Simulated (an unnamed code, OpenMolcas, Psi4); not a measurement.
Timings for SiH3OF: PBE, CCSD(T) and more

SiH3OF (SMILES O[SiH2]F) has 6 atoms, and is taken here as neutral and with spin multiplicity 3, which need not be its ground state. A run at the CCSD(T)/aug-cc-pVDZ level (100 basis functions) needed 2.8 min in the unnamed code, on 1 thread of an Arm Neoverse V2.

Neighbour distances: Si–F 1.60 Å, Si–O 1.63 Å, Si–H 1.47 to 1.48 Å, O–H 0.96 Å. Single points, computed with the unnamed code. Settings: unrestricted.

Method    Basis                        Energy (hartree)  Correlation energy (hartree)  Wall time  Hardware                   Notes
BLYP      aug-cc-pVDZ (100 functions)  −466.19067        –                             26 s       1 thread, Arm Neoverse V2
PBE       aug-cc-pVDZ (100 functions)  −465.89000        –                             22 s       1 thread, Arm Neoverse V2
r²SCAN    aug-cc-pVDZ (100 functions)  −466.10445        –                             52 s       1 thread, Arm Neoverse V2
HF        aug-cc-pVDZ (100 functions)  −464.84795        –                             23 s       1 thread, Arm Neoverse V2
B3LYP     aug-cc-pVDZ (100 functions)  −466.22639        –                             31 s       1 thread, Arm Neoverse V2
HSE06     aug-cc-pVDZ (100 functions)  −465.88949        –                             39 s       1 thread, Arm Neoverse V2
ωB97M-V   aug-cc-pVDZ (100 functions)  −466.11871        –                             4.4 min    1 thread, Arm Neoverse V2
PBE-QIDH  aug-cc-pVDZ (100 functions)  −465.74546        –                             32 s       1 thread, Arm Neoverse V2  7 frozen orbitals
MP2       aug-cc-pVDZ (100 functions)  −465.31135        −0.46340                      19 s       1 thread, Arm Neoverse V2  7 frozen orbitals
RPA@PBE   aug-cc-pVDZ (100 functions)  −465.59839        −0.85172                      43 s       1 thread, Arm Neoverse V2  7 frozen orbitals
CCSD(T)   aug-cc-pVDZ (100 functions)  −465.36069        −0.51274                      2.8 min    1 thread, Arm Neoverse V2  7 frozen orbitals
CCSDT     STO-3G (22 functions)        −459.00191        −0.09857                      3.3 s      1 thread, Arm Neoverse V1  7 frozen orbitals
CCSDT(Q)  STO-3G (22 functions)        −459.00201        −0.09867                      4.2 s      1 thread, Arm Neoverse V1  7 frozen orbitals
full CI   STO-3G (22 functions)        −459.00199        –                             1.9 min    1 thread, Arm Neoverse V1  7 frozen orbitals

No ratio to PBE/aug-cc-pVDZ is drawn for the higher levels, because of different hardware or settings or searches for a lower state. MP2/aug-cc-pVDZ gives 90 % of the correlation energy of CCSD(T)/aug-cc-pVDZ. The T1 diagnostic reaches 0.049, so coupled cluster is less dependable here than usual.

The geometry is the same as above. Single points, computed with OpenMolcas 26.06. Settings: aug-cc-pVDZ (100 functions); unrestricted. Each run used 1 thread of an Intel Xeon 6975P-C (Granite Rapids).

Method  Energy (hartree)  Dipole (D)
PBE     −465.89000        2.74
r²SCAN  −466.10446        2.90
HF      −464.79645        3.78
B3LYP   −466.22640        3.17

The geometry is the same as above. Single points, computed with Psi4 1.11. Settings: aug-cc-pVDZ (100 functions); unrestricted.

Method   Energy (hartree)  Correlation energy (hartree)  Dipole (D)  Notes
ωB97X-V  −466.07727        –                             4.08
MP3      −465.32077        −0.52394                      –           7 frozen orbitals
CCSD     −465.33923        −0.54240                      –           7 frozen orbitals

The T1 diagnostic reaches 0.088, so coupled cluster is less dependable here than usual.

The CCSD(T)/aug-cc-pVDZ run was launched with:
    dft run in.yaml --threads 1 --pin off --max-ram 3480MiB --events-out events.jsonl --progress --plain --runs-dir runs

Each time is the wall time of a single run on a host shared with other jobs, which makes it rough. The unnamed code was a development build of December 2026, and later builds may differ in speed. Unless noted, its times include a search for a lower state from other starts. Results belong to these settings; their convergence is not shown here.
